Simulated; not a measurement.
How long does PBE0 take for C2H6Bi?

C2H6Bi has 9 atoms, and is taken here with a charge of +1 and with spin multiplicity 3, which need not be its ground state. A run at the PBE0-D4/def2-SVP level (84 basis functions) needed 6.7 s, on 4 threads of an AMD EPYC (Zen 3). Every run below took under a minute.

Neighbour distances: C–Bi 2.27 Å, C–H 1.09 Å. Single points, run with an electronic-structure code. Settings: unrestricted; core potential. Each run used 4 threads of an AMD EPYC (Zen 3).

Method     Basis                    Energy (hartree)  Wall time  Notes
LDA        def2-TZVPP               −293.08702        6.5 s
PBE-D4     def2-TZVPP               −294.07061        7.5 s
r²SCAN-D4  def2-TZVPP               −294.20622        13 s
B3LYP-D4   def2-TZVPP               −294.24329        10 s
PBE0-D4    def2-SVP (84 functions)  −293.95602        6.7 s
ωB97M-V    def2-TZVPP               −294.02346        25 s
B2PLYP     def2-TZVPP               −293.84411        35 s       6 frozen orbitals

No ratio to PBE-D4/def2-TZVPP is drawn for the higher levels, because of different settings or searches for a lower state.

The PBE0-D4/def2-SVP run was launched with:
    dft run input.yaml --threads 4 --pin off --max-ram 10240MiB --backend cpu --events-out ev --progress --plain --runs-dir out

Each time is the wall time of a single run on a host shared with other jobs, which makes it rough. The program was a development build of December 2026, and later builds may differ in speed. Unless noted, its times include a search for a lower state from other starts. Results belong to these settings; their convergence is not shown here.
